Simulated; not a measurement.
How long does HSE06 take for Li32CCl31?

The system is a supercell of composition Li32CCl31. A run at the HSE06 level (64 atoms, 1×1×1 shifted k mesh) took 19 s, on one NVIDIA GB200 GPU and 8 threads of an Arm Neoverse V2. Every run below took under a minute.

Cell: 64 atoms, edges of 10.133 Å, angles of 90°, 16.26 Å³ per atom. Single point with forces, populations and analysis of states, computed with an electronic-structure code. Settings: plane waves to 420 eV with PAW; a 1×1×1 shifted k mesh; spin-polarised; symmetry off. HSE06 took 19 s on one NVIDIA GB200 GPU and 8 threads of an Arm Neoverse V2. Result: largest force 0.010 eV/Å.

At one k point in this cell, the results of HSE06 may be off.

Starting cell: 64 atoms, edges of 10.133 Å, angles of 90°, 16.26 Å³ per atom. Its atoms' positions may differ from those above. Relaxation of the atoms, run with an electronic-structure code. Further output: populations. Settings: plane waves to 420 eV with PAW; a 1×1×1 shifted k mesh; spin-polarised; symmetry off. PBEsol took 3.5 s on one NVIDIA GB200 GPU and 8 threads of an Arm Neoverse V2. Result: gap 2.50 eV, net moment 3.00 μB.

The HSE06 run was launched with:
    dft run in.yaml --threads 8 --pin off --max-ram 118750MiB --runs-dir r --events-out ev --progress --plain --backend cuda --devices 0, --max-vram 170GiB

Each time is the wall time of a single run on a host shared with other jobs, which makes it rough. Other jobs may have used the GPU too. The times of the program are those of a development build of December 2026. With spin, its times can include a search for a lower state. Gaps lie between the cell's highest filled and lowest empty level on the k mesh. Results belong to these settings; their convergence is not shown here.
